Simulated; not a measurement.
# What PBE0 and CCSD(T) cost for CHClGeIn

CHClGeIn (SMILES [Cl][In]1[CH]=[Ge]1) has 5 atoms, and is taken here as neutral and with spin multiplicity 2. A run at the CCSD(T)/def2-SVP level (95 basis functions) took 22 s, on 2 threads of an Intel Xeon 6975P-C (Granite Rapids). Every run below took under a minute.

Neighbour distances include: In–Ge 2.83 Å, In–Cl 2.41 Å, In–C 2.36 Å, Ge–C 1.79 Å. Single points, run with an electronic-structure code. Settings: unrestricted; core potential. Each run used 2 threads of an Intel Xeon 6975P-C (Granite Rapids).

| Method | Basis | Energy (hartree) | Correlation energy (hartree) | Dipole (D) | Wall time | Notes |
| --- | --- | --- | --- | --- | --- | --- |
| PBE0 | def2-TZVPD (202 functions) | −2765.59848 | – | 3.34 | 9.6 s | also forces |
| MP2 | def2-TZVPP (185 functions) | −2763.36597 | −0.81852 | – | 27 s | 19 frozen orbitals |
| CCSD(T) | def2-SVP (95 functions) | −2762.65717 | −0.58308 | – | 22 s | 19 frozen orbitals |

No ratio to PBE0/def2-TZVPD is drawn for MP2/def2-TZVPP or CCSD(T)/def2-SVP, since the runs differ in settings. ⟨S²⟩ of the unrestricted determinant reaches 1.20, against 0.75 for a pure spin state.

The CCSD(T)/def2-SVP run was launched with `dft run input.yaml --threads 2 --pin off --max-ram 4350MiB --events-out events.jsonl --progress --plain --runs-dir runs`.

Each time is the wall time of a single run on a host shared with other jobs, which makes it rough. The times of the program are those of a development build of December 2026. Unless noted, its times include a search for a lower state from other starts. Results belong to these settings; their convergence is not shown here.
